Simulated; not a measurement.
# C5H11AlO at 2 levels of theory: results, times and hardware

C5H11AlO (SMILES C[O][Al]1[CH2]CC[CH2]1) has 18 atoms, and is taken here as neutral and with spin multiplicity 3, which need not be its ground state. A run at the PBE0/def2-SVPD level (235 basis functions) took 28 s, on 4 threads of an Arm Neoverse V1. Every run below took under a minute.

Neighbour distances include: Al–O 1.68 Å, Al–C 1.97 Å, C–O 1.38 Å, C–C 1.55 Å. Single point, run with an electronic-structure code. Settings: def2-SVPD (235 functions); unrestricted. PBE0 took 28 s on 4 threads of an Arm Neoverse V1. Result: energy −513.97559 hartree.

Another geometry was used too. Neighbour distances include: Al–O 1.64 Å, Al–C 2.01 Å, C–O 1.40 Å, C–C 1.53 to 1.54 Å. Single point, run with an electronic-structure code. Settings: def2-SVP (157 functions); unrestricted; no search from other starts. r²SCAN-D4 took 5.1 s on 4 threads of an Arm Neoverse V1. Result: energy −514.21091 hartree.

The PBE0/def2-SVPD run was launched with `dft run input.yaml --threads 4 --pin off --max-ram 7830MiB --events-out events.jsonl --progress --plain --runs-dir runs`.

Each time is the wall time of a single run on a shared host, where other jobs can slow it. The program was a development build of December 2026, and later builds may differ in speed. Unless noted, its times include a search for a lower state from other starts. Results belong to these settings; their convergence is not shown here.
